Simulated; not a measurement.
# Timings for Li2AgPb: PBE and r²SCAN

The system is a crystal of composition Li2AgPb. A relaxation of cell and atoms at the r²SCAN level (4 atoms, 12×12×12 k mesh) finished in 2.3 min, on 1 thread of an Arm Neoverse V1.

Starting cell: 4 atoms, space group F-43m, edges of 4.725 Å, angles of 60°, 18.65 Å³ per atom. Relaxations of cell and atoms, computed with an electronic-structure code. Settings: a 12×12×12 k mesh; no spin polarisation.

| Method | Basis | Relaxed volume (Å³/atom) | Gap (eV) | Wall time | Hardware |
| --- | --- | --- | --- | --- | --- |
| PBE | PAW, 420 eV | 19.36 | none | 48 s | 1 thread, Arm Neoverse V2 |
| r²SCAN | PAW, 500 eV | 18.74 | none | 2.3 min | 1 thread, Arm Neoverse V1 |

No ratio is drawn from the two times, since the runs differ in hardware and settings.

The r²SCAN run was launched with `dft run input.yaml --threads 1 --pin off --max-ram 2560MiB --backend cpu --events-out ev --progress --plain --runs-dir out`.

Times are wall-clock times, each measured once on a shared host, where other jobs can slow it. The program was a development build of December 2026, and later builds may differ in speed. Results belong to these settings; their convergence is not shown here.
